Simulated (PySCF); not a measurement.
C3H12F3N3Si3 at 2 levels of theory: results, times and hardware

C3H12F3N3Si3 (SMILES C[Si]1(F)N[Si](C)(F)N[Si](C)(F)N1) has 24 atoms, and is taken here as neutral and with spin multiplicity 1. An NMR calculation at the PBE0/pcSseg-1 level (285 basis functions) needed 67 s in PySCF, on 1 thread of an Arm Neoverse V2. Every run below took under five minutes.

Neighbour distances include: Si–F 1.62 Å, Si–N 1.72 Å, Si–C 1.89 Å, N–H 1.00 to 1.01 Å. NMR calculation, computed with PySCF 2.14.0 (with in-house routines). Settings: pcSseg-1 (285 functions); density fitting. PBE0 took 67 s on 1 thread of an Arm Neoverse V2. Result: mean C shielding 189.2 ppm, mean H shielding 31.37 ppm, HOMO–LUMO gap 8.44 eV.

Another geometry was used too. Neighbour distances include: Si–F 1.60 Å, Si–N 1.74 Å, Si–C 1.92 Å, N–H 1.01 Å. Single point, run with PySCF 2.14.0 (with in-house routines). Settings: 6-31+G* (252 functions); density fitting. LC-ωPBE took 73 s on 1 thread of an Arm Neoverse V2. Result: energy −1453.59702 hartree, HOMO–LUMO gap 11.61 eV, dipole 3.62 D.

Times are wall-clock times, each measured once on a host shared with other jobs, which makes it rough. The results hold for the settings shown, and need not be converged.
